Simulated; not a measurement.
# The cost of calculations on CH3LiOS

CH3LiOS has 7 atoms, and is taken here as neutral and with spin multiplicity 1. A run at the CCSD(T)/def2-TZVPP level (165 basis functions) finished in 34 s, on 2 threads of an Arm Neoverse V1.

Neighbour distances include: C–S 1.70 Å, Li–S 2.29 Å, C–O 1.25 Å, Li–O 1.84 Å. No bond of normal length joins CHLiOS and H2, which come within 2.10 Å. Single points, run with an electronic-structure code. Settings: def2-TZVPP (165 functions). Hardware for each run: 2 threads of an Arm Neoverse V1.

| Method | Energy (hartree) | Correlation energy (hartree) | HOMO–LUMO gap (eV) | Wall time | Notes |
| --- | --- | --- | --- | --- | --- |
| PBE-D4 | −520.63086 | – | – | 1.9 s |  |
| r²SCAN-D4 | −520.85983 | – | – | 4.3 s |  |
| B3LYP-D4 | −520.98781 | – | – | 2.5 s |  |
| PBE0-D4 | −520.66383 | – | 6.02 | 2.5 s |  |
| ωB97M-V | −520.87536 | – | – | 8.5 s |  |
| CCSD(T) | −520.24463 | −0.69099 | – | 34 s | 7 frozen orbitals |

With matching settings and hardware, r²SCAN-D4 took about 2.3 times as long as PBE-D4, ωB97M-V about 4.6 times and CCSD(T) about 18 times.

The CCSD(T) run was launched with `dft run in.yaml --threads 2 --pin off --events-out ev --progress --plain --max-ram 4352MiB`.

Each time is the wall time of a single run on a host shared with other jobs, which makes it rough. The program was a development build of December 2026, and later builds may differ in speed. Unless noted, its times include a search for a lower state from other starts. The results hold for the settings shown, and need not be converged.
